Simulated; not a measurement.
# Timings for CH3F3InN: PBE0, CCSD(T) and more

CH3F3InN has 9 atoms, and is taken here as neutral and with spin multiplicity 1. A run at the CCSD(T)/def2-SVP level (111 basis functions) needed 29 s, on 2 threads of an Arm Neoverse V1. Every run below took under a minute.

Neighbour distances include: In–F 2.21 Å, In–N 2.63 Å, C–F 1.32 Å, C–N 1.26 Å. No bond of normal length joins CH2F2InN and HF, which come within 1.24 Å. Single points, computed with an electronic-structure code. Settings: core potential. Each run used 2 threads of an Arm Neoverse V1.
- PBE0 (def2-SVPD, 165 functions; also forces): 7.5 s; energy −583.73453 hartree, HOMO–LUMO gap 5.89 eV, dipole 3.63 D
- MP2 (def2-TZVPP, 247 functions; 9 frozen orbitals): 11 s; energy −583.24774 hartree, correlation energy −1.42409 hartree
- CCSD(T) (def2-SVP, 111 functions; 9 frozen orbitals): 29 s; energy −582.33795 hartree, correlation energy −1.00467 hartree

No ratio to PBE0/def2-SVPD is drawn for MP2/def2-TZVPP or CCSD(T)/def2-SVP, since the runs differ in settings.

The CCSD(T)/def2-SVP run was launched with `dft run input.yaml --threads 2 --pin off --max-ram 4350MiB --events-out events.jsonl --progress --plain --runs-dir runs`.

Each time is the wall time of a single run on a shared host, where other jobs can slow it. The times of the program are those of a development build of December 2026. Unless noted, its times include a search for a lower state from other starts. The results hold for the settings shown, and need not be converged.
